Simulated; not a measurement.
# How long does PBE0 take for C4H9ClGeO?

C4H9ClGeO (SMILES ClC1COC[CH]1[GeH3]) has 16 atoms, and is taken here as neutral and with spin multiplicity 3, which need not be its ground state. A run at the PBE0/def2-SVPD level (240 basis functions) took 3.0 min, on 2 threads of an Arm Neoverse V1. Every run below took under five minutes.

Neighbour distances include: Ge–C 1.96 Å, C–Cl 1.78 Å, C–O 1.40 to 1.42 Å, C–C 1.52 to 1.53 Å. Single point, run with an electronic-structure code. Settings: def2-SVPD (240 functions); unrestricted. PBE0 took 3.0 min on 2 threads of an Arm Neoverse V1. Result: energy −2768.77108 hartree.

Another geometry was used too. Neighbour distances include: Ge–C 1.97 Å, C–Cl 1.76 Å, C–O 1.42 Å, C–C 1.52 to 1.53 Å. Single point, computed with an electronic-structure code. Settings: def2-SVP (165 functions); unrestricted; no search from other starts. r²SCAN-D4 took 21 s on 2 threads of an Arm Neoverse V1. Result: energy −2769.25713 hartree.

The PBE0/def2-SVPD run was launched with `dft run input.yaml --threads 2 --pin off --max-ram 5220MiB --events-out events.jsonl --progress --plain --runs-dir runs`.

Each time is the wall time of a single run on a shared host, where other jobs can slow it. The times of the program are those of a development build of December 2026. Unless noted, its times include a search for a lower state from other starts. The results hold for the settings shown, and need not be converged.
